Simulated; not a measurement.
# The cost of calculations on LaF2

The system is a crystal of composition LaF2. A run at the r²SCAN level (3 atoms, 10×10×6 k mesh) needed 7.0 s, on 2 threads of an Arm Neoverse V2. Every run below took under ten seconds.

Cell: 3 atoms, space group P-3m1, edges of 3.651, 3.651 and 5.603 Å, angles of 90°, 90° and 120°, 21.56 Å³ per atom. Single points with forces, stress and populations, run with an electronic-structure code. Settings: a 10×10×6 k mesh; no spin polarisation. Each run used 2 threads of an Arm Neoverse V2.

| Method | Basis | Gap (eV) | Pressure (GPa) | Largest force (eV/Å) | Wall time | Notes |
| --- | --- | --- | --- | --- | --- | --- |
| LDA | PAW, 420 eV | none | −5.1 | 0.500 | 2.4 s |  |
| PBEsol | PAW, 420 eV | none | −2.8 | 0.260 | 2.6 s |  |
| r²SCAN | PAW, 500 eV | none | −1.1 | 0.064 | 7.0 s | also fields on a grid |

No ratio to LDA is drawn for r²SCAN, since the runs differ in settings.

The r²SCAN run was launched with `dft run input.yaml --threads 2 --pin off --max-ram 2662MiB --backend cpu --events-out ev --progress --plain --runs-dir out`.

Times are wall-clock times, each measured once on a shared host, where other jobs can slow it. The program was a development build of December 2026, and later builds may differ in speed. The results hold for the settings shown, and need not be converged.
